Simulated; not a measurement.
Timings for In4SbN3: PBE and r²SCAN

The system is a crystal of composition In4SbN3. A run at the r²SCAN level (8 atoms, 8×4×4 k mesh) needed 16 s, on 4 threads of an Arm Neoverse V2. Every run below took under five minutes.

Cell: 8 atoms, space group Amm2, edges of 3.659, 6.767 and 6.767 Å, angles of 70.5°, 90° and 90°, 19.74 Å³ per atom. Single points with forces, stress and bands on a path, run with an electronic-structure code. Settings: an 8×4×4 k mesh; no spin polarisation. Each run used 4 threads of an Arm Neoverse V2.

Method  Basis        Gap (eV)  Pressure (GPa)  Largest force (eV/Å)  Wall time  Notes
PBE     PAW, 420 eV  none      3.0             0.170                 18 s
r²SCAN  PAW, 500 eV  none      0.1             0.018                 16 s       also fields on a grid

No cost ratio is given, since the runs differ in settings.

Starting cell: 8 atoms, space group Amm2, edges of 3.692, 6.854 and 6.854 Å, angles of 70.6°, 90° and 90°, 20.45 Å³ per atom. Relaxation of cell and atoms, run with an electronic-structure code. Settings: plane waves to 500 eV with PAW; a 6×4×4 k mesh; no spin polarisation. r²SCAN took 67 s on 4 threads of an Arm Neoverse V2. Result: relaxed volume 19.74 Å³/atom, no gap.

The r²SCAN (single point) run was launched with:
    dft run input.yaml --threads 4 --pin off --max-ram 6451MiB --backend cpu --events-out ev --progress --plain --runs-dir out

Each time is the wall time of a single run on a host shared with other jobs, which makes it rough. The times of the program are those of a development build of December 2026. Results belong to these settings; their convergence is not shown here.
